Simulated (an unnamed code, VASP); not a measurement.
# Si4N: results and run times by method

The system is a crystal of composition Si4N. A run at the r²SCAN level (5 atoms, 12×12×4 k mesh) finished in 18 s in the unnamed code, on 1 thread of an Intel Xeon Platinum 8375C (Ice Lake).

Starting cell: 5 atoms, space group P-6m2, edges of 4.095, 4.095 and 4.823 Å, angles of 90°, 90° and 120°, 14.01 Å³ per atom. Relaxation of cell and atoms, run with VASP 6.6.1. Settings: plane waves to 600 eV with PAW (N, Si); a 5×5×4 k mesh; no spin polarisation; PBE. Result: relaxed volume 15.29 Å³/atom, no gap.

Another cell: 5 atoms, space group P-6m2, edges of 3.821, 3.821 and 7.502 Å, angles of 90°, 90° and 120°, 18.97 Å³ per atom. Single point with forces and stress, computed with the unnamed code. Settings: plane waves to 500 eV with PAW; a 12×12×4 k mesh; no spin polarisation. r²SCAN took 18 s on 1 thread of an Intel Xeon Platinum 8375C (Ice Lake). Result: no gap, pressure −2.0 GPa, largest force 0.328 eV/Å.

The r²SCAN run was launched with `dft run input.yaml --threads 1 --pin off --max-ram 2560MiB --backend cpu --events-out ev --progress --plain --runs-dir out`.

Each time is the wall time of a single run on a host shared with other jobs, which makes it rough. The times of the unnamed code are those of a development build of December 2026. The results hold for the settings shown, and need not be converged.
